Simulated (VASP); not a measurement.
Timings for LiH: PBE and r²SCAN

The system is a periodic cell of composition LiH. A run at the r²SCAN level (2 atoms, 4×4×4 k mesh) finished in 12 s in VASP, with 1 MPI rank on an Intel Xeon.

Cell: 2 atoms, edges of 2.885 Å, angles of 60°, 8.49 Å³ per atom. Single points with forces and stress, run with VASP 6.6.1. Settings: a 4×4×4 k mesh; no spin polarisation.

Method  Basis                   Gap (eV)  Pressure (GPa)  Largest force (eV/Å)  Wall time  Hardware
PBE     PAW (H, Li_sv), 750 eV  3.01      −1.7            0.016                 3.0 s      1 MPI rank, AMD EPYC 9R45 (Zen 5)
r²SCAN  PAW (H, Li_sv), 830 eV  3.60      −1.7            0.018                 12 s       1 MPI rank, Intel Xeon

No cost ratio is given, since the runs differ in hardware and settings. The time of r²SCAN includes a first step with PBE, which took 4.1 s.

Each step of the r²SCAN run was launched with:
    mpirun -np 1 vasp_std > vasp.out

Times are wall-clock times, each measured once on a host shared with other jobs, which makes it rough. Gaps are read on the k mesh, which can miss the band edges. The results hold for the settings shown, and need not be converged.
